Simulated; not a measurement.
# What HF and r²SCAN cost for ZnB2Si

ZnB2Si has 4 atoms, and is taken here as neutral and with spin multiplicity 1. A run at the r²SCAN-D4/def2-SVP level (77 basis functions) took 4.2 s, on 1 thread of an Intel Xeon at 2.5 GHz (Skylake/Cascade Lake). Every run below took under ten seconds.

Neighbour distances: Zn–Si 2.52 Å, B–Si 1.95 to 2.00 Å, B–B 1.44 Å. Single points, run with an electronic-structure code. Each run used 1 thread of an Intel Xeon at 2.5 GHz (Skylake/Cascade Lake).
- r²SCAN-D4 (def2-SVP, 77 functions; no search from other starts): 4.2 s; energy −2117.88508 hartree
- HF (STO-3G, 37 functions): 5.1 s; energy −2091.22545 hartree

No cost ratio is given, since the runs differ in settings.

The r²SCAN-D4/def2-SVP run was launched with `dft run input.yaml --threads 1 --pin off --max-ram 2610MiB --events-out events.jsonl --progress --plain --runs-dir runs`.

Times are wall-clock times, each measured once on a host shared with other jobs, which makes it rough. The times of the program are those of a development build of December 2026. Unless noted, its times include a search for a lower state from other starts. The results hold for the settings shown, and need not be converged.
